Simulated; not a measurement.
What r²SCAN and CCSD(T) cost for AlBHS

AlBHS (SMILES [BH][S][Al]) has 4 atoms, and is taken here as neutral and with spin multiplicity 2. A run at the CCSD(T)/def2-TZVP level (111 basis functions) took 11 s, on 2 threads of an Arm Neoverse V1. Every run below took under a minute.

Neighbour distances: Al–S 2.36 Å, B–S 1.71 Å, B–H 1.19 Å. Single points, computed with an electronic-structure code. Settings: unrestricted. Hardware for each run: 2 threads of an Arm Neoverse V1.

Method   Basis                       Energy (hartree)  Correlation energy (hartree)  Dipole (D)  Wall time  Notes
PBE0     def2-TZVPD (135 functions)  −665.77912        –                             1.27        4.2 s      also forces
CCSD(T)  def2-TZVP (111 functions)   −665.07841        −0.35754                      –           11 s       11 frozen orbitals

No ratio is drawn from the two times, since the runs differ in settings.

Another geometry was used too. Neighbour distances: Al–S 2.27 Å, B–S 1.72 Å, B–H 1.17 Å. Single point, run with an electronic-structure code. Settings: def2-SVP (55 functions); unrestricted; no search from other starts. r²SCAN-D4 took 1.6 s on 2 threads of an Arm Neoverse V1. Result: energy −665.74287 hartree.

The CCSD(T)/def2-TZVP run was launched with:
    dft run input.yaml --threads 2 --pin off --max-ram 4350MiB --events-out events.jsonl --progress --plain --runs-dir runs

Each time is the wall time of a single run on a shared host, where other jobs can slow it. The program was a development build of December 2026, and later builds may differ in speed. Unless noted, its times include a search for a lower state from other starts. Results belong to these settings; their convergence is not shown here.
